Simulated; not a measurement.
# C5H7NSe: results and run times by method

C5H7NSe (SMILES Cc1cc(N)c[se]1) has 14 atoms, and is taken here as neutral and with spin multiplicity 1. A run at the CCSD(T)/def2-SVP level (151 basis functions) needed 4.3 min, on 2 threads of an AMD EPYC (Zen 3). Every run below took under five minutes.

Neighbour distances include: C–Se 1.88 to 1.89 Å, C–N 1.40 Å, C–C 1.37 to 1.50 Å, N–H 1.01 to 1.02 Å. Single points, computed with an electronic-structure code. Each run used 2 threads of an AMD EPYC (Zen 3).
- MP2 (def2-TZVPP, 332 functions; 15 frozen orbitals): 77 s; energy −2649.07183 hartree, correlation energy −1.29811 hartree
- CCSD(T) (def2-SVP, 151 functions; 15 frozen orbitals): 4.3 min; energy −2648.35785 hartree, correlation energy −1.15894 hartree

No ratio is drawn from the two times, since the runs differ in settings.

Another geometry was used too. Neighbour distances include: C–Se 1.86 to 1.88 Å, C–N 1.39 Å, C–C 1.36 to 1.49 Å, N–H 1.01 Å. Single point, run with an electronic-structure code. Settings: def2-SVP (151 functions); no search from other starts. r²SCAN-D4 took 9.3 s on 2 threads of an AMD EPYC (Zen 3). Result: energy −2650.41018 hartree, HOMO–LUMO gap 3.80 eV.

The CCSD(T)/def2-SVP run was launched with `dft run input.yaml --threads 2 --pin off --max-ram 5220MiB --events-out events.jsonl --progress --plain --runs-dir runs`.

Times are wall-clock times, each measured once on a shared host, where other jobs can slow it. The times of the program are those of a development build of December 2026. Unless noted, its times include a search for a lower state from other starts. Results belong to these settings; their convergence is not shown here.
